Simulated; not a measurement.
# The cost of calculations on GaSnN2H7

GaSnN2H7 (SMILES [NH2][GaH][NH][SnH3]) has 11 atoms, and is taken here as neutral and with spin multiplicity 1. A run at the CCSD(T)/def2-TZVPP level (258 basis functions) took 6.1 min, on 4 threads of an Arm Neoverse V1. Every run below took under ten minutes.

Neighbour distances include: Sn–N 2.02 Å, Ga–N 1.82 to 1.83 Å, Sn–H 1.71 Å, Ga–H 1.56 Å. Single points, run with an electronic-structure code. Settings: core potential. Each run used 4 threads of an Arm Neoverse V1.

| Method | Basis | Energy (hartree) | Correlation energy (hartree) | HOMO–LUMO gap (eV) | Dipole (D) | Wall time | Notes |
| --- | --- | --- | --- | --- | --- | --- | --- |
| BLYP-D4 | def2-TZVPP (258 functions) | −2252.92177 | – | 4.27 | – | 2.8 s |  |
| revPBE-D4 | def2-TZVPP (258 functions) | −2252.82421 | – | 4.38 | – | 2.6 s |  |
| B97M-V | def2-TZVPP (258 functions) | −2252.55620 | – | 4.79 | – | 11 s |  |
| r²SCAN-D4 | def2-TZVPP (258 functions) | −2252.94617 | – | 4.99 | 0.30 | 6.0 s | also forces |
| CAM-B3LYP-D4 | def2-TZVPP (258 functions) | −2252.99979 | – | 8.70 | – | 4.9 s |  |
| HSE06-D4 | def2-TZVPP (258 functions) | −2252.55377 | – | 5.71 | – | 4.4 s |  |
| PBE0-D4 | def2-TZVPP (258 functions) | −2252.56282 | – | 6.47 | – | 4.2 s |  |
| PBE-QIDH | def2-TZVPP (258 functions) | −2252.01325 | – | – | – | 7.5 s | 15 frozen orbitals |
| MP2 | def2-QZVPP (495 functions) | −2251.18429 | −1.49209 | – | – | 29 s | 15 frozen orbitals |
| RPA@PBE | def2-TZVPP (258 functions) | −2251.11802 | −1.55119 | – | – | 8.5 s | 15 frozen orbitals |
| CCSD(T) | def2-TZVPP (258 functions) | −2250.69937 | −1.05595 | – | – | 6.1 min | 15 frozen orbitals |

With matching settings and hardware, PBE-QIDH/def2-TZVPP took about 2.7 times as long as BLYP-D4/def2-TZVPP, RPA@PBE/def2-TZVPP about 3.1 times and CCSD(T)/def2-TZVPP about 130 times. No ratio to BLYP-D4/def2-TZVPP is drawn for r²SCAN-D4/def2-TZVPP or MP2/def2-QZVPP, since the runs differ in settings.

The CCSD(T)/def2-TZVPP run was launched with `dft run in.yaml --threads 4 --pin off --events-out ev --progress --plain --max-ram 10444MiB`.

Each time is the wall time of a single run on a shared host, where other jobs can slow it. The program was a development build of December 2026, and later builds may differ in speed. Unless noted, its times include a search for a lower state from other starts. Results belong to these settings; their convergence is not shown here.
